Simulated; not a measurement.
# What PBE and CCSD(T) cost for C2H2OSi

C2H2OSi has 6 atoms, and is taken here as neutral and with spin multiplicity 1. A run at the CCSD(T)/def2-TZVPP level (163 basis functions) took 11 s, on 2 threads of an Intel Xeon 6975P-C (Granite Rapids). Every run below took under a minute.

Neighbour distances: Si–C 1.70 Å, C–O 1.12 Å, C–H 1.09 Å. No bond of normal length joins CH2Si and CO, which come within 3.01 Å. Single points, computed with an electronic-structure code. Settings: def2-TZVPP (163 functions). Each run used 2 threads of an Intel Xeon 6975P-C (Granite Rapids).
- PBE-D4: 1.1 s; energy −441.76885 hartree
- r²SCAN-D4: 1.4 s; energy −441.97653 hartree
- B3LYP-D4: 1.2 s; energy −442.12669 hartree
- PBE0-D4: 1.2 s; energy −441.79248 hartree, HOMO–LUMO gap 4.20 eV
- ωB97M-V: 3.5 s; energy −442.03621 hartree
- CCSD(T) (8 frozen orbitals): 11 s; energy −441.35854 hartree, correlation energy −0.67535 hartree

At the same numerical settings on the same kind of machine, r²SCAN-D4 took about 1.3 times as long as PBE-D4, ωB97M-V about 3.1 times and CCSD(T) about 10 times.

The CCSD(T) run was launched with `dft run in.yaml --threads 2 --pin off --events-out ev --progress --plain --max-ram 4352MiB`.

Each time is the wall time of a single run on a shared host, where other jobs can slow it. The program was a development build of December 2026, and later builds may differ in speed. Unless noted, its times include a search for a lower state from other starts. Results belong to these settings; their convergence is not shown here.
